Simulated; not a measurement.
# Li2MgSiS4: results and run times by method

The system is a crystal of composition Li2MgSiS4. A run at the r²SCAN level (8 atoms, 6×6×6 k mesh) needed 17 s, on 2 threads of an Arm Neoverse V2. Every run below took under a minute.

Cell: 8 atoms, space group I-42m, edges of 6.687 Å, angles of 132.4°, 132.4° and 69.5°, 19.97 Å³ per atom. Single points with forces, stress and bands on a path, run with an electronic-structure code. Settings: a 6×6×6 k mesh; no spin polarisation. Each run used 2 threads of an Arm Neoverse V2.

| Method | Basis | Gap (eV) | Pressure (GPa) | Largest force (eV/Å) | Wall time |
| --- | --- | --- | --- | --- | --- |
| PBE | PAW, 420 eV | 3.29 | 1.2 | 0.181 | 7.6 s |
| r²SCAN | PAW, 500 eV | 3.67 | 0.0 | 0.002 | 17 s |

No cost ratio is given, since the runs differ in settings.

Starting cell: 8 atoms, space group I-42m, edges of 6.650 Å, angles of 132.3°, 132.3° and 69.7°, 19.71 Å³ per atom. Relaxation of cell and atoms, run with an electronic-structure code. Further output: fields on a grid. Settings: plane waves to 500 eV with PAW; a 6×6×6 k mesh; no spin polarisation. r²SCAN+rVV10 took 15 s on 4 threads of an AMD EPYC 9R45 (Zen 5). Result: relaxed volume 19.73 Å³/atom, gap 3.61 eV.

The r²SCAN run was launched with `dft run input.yaml --threads 2 --pin off --max-ram 3686MiB --backend cpu --events-out ev --progress --plain --runs-dir out`.

Each time is the wall time of a single run on a host shared with other jobs, which makes it rough. The times of the program are those of a development build of December 2026. Gaps are read on the k mesh, which can miss the band edges. Results belong to these settings; their convergence is not shown here.
